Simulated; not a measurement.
# How long does HSE06 take for Ga64As63P?

The system is a supercell of composition Ga64As63P with a charge of −1 per cell. A run at the HSE06 level (128 atoms, 1×1×1 k mesh) took 3.9 min, on one NVIDIA H100 GPU and 4 threads of an AMD EPYC 7R13 (Zen 3), building on an earlier run. Every run below took under five minutes.

Cell: 128 atoms, edges of 16.023 Å, angles of 60°, 22.72 Å³ per atom. Single points with forces, computed with an electronic-structure code. Settings: spin-polarised; total moment held. Hardware for each run: one NVIDIA H100 GPU and 4 threads of an AMD EPYC 7R13 (Zen 3).
- PBE (plane waves to 420 eV with PAW (an earlier set); 1×1×1 mesh; started from an earlier run): 13 s; gap 0.01 eV, largest force 0.091 eV/Å, net moment 1.00 μB
- r²SCAN (plane waves to 500 eV with PAW (an earlier set); 2×2×2 shifted mesh): 81 s; no gap, largest force 0.083 eV/Å, net moment 1.00 μB
- HSE06 (plane waves to 420 eV with PAW (an earlier set); 1×1×1 mesh; started from an earlier run; also populations, field gradients and analysis of states): 3.9 min; largest force 0.117 eV/Å

No ratio to PBE is drawn for r²SCAN or HSE06, since the runs differ in settings. At one k point in this cell, the results of HSE06 may be off.

Times are wall-clock times, each measured once on a shared host, where other jobs can slow it. Other jobs may have used the GPU too. The times of the program are those of a development build of December 2026. With spin, its times can include a search for a lower state. Gaps lie between the cell's highest filled and lowest empty level on the k mesh. The results hold for the settings shown, and need not be converged.
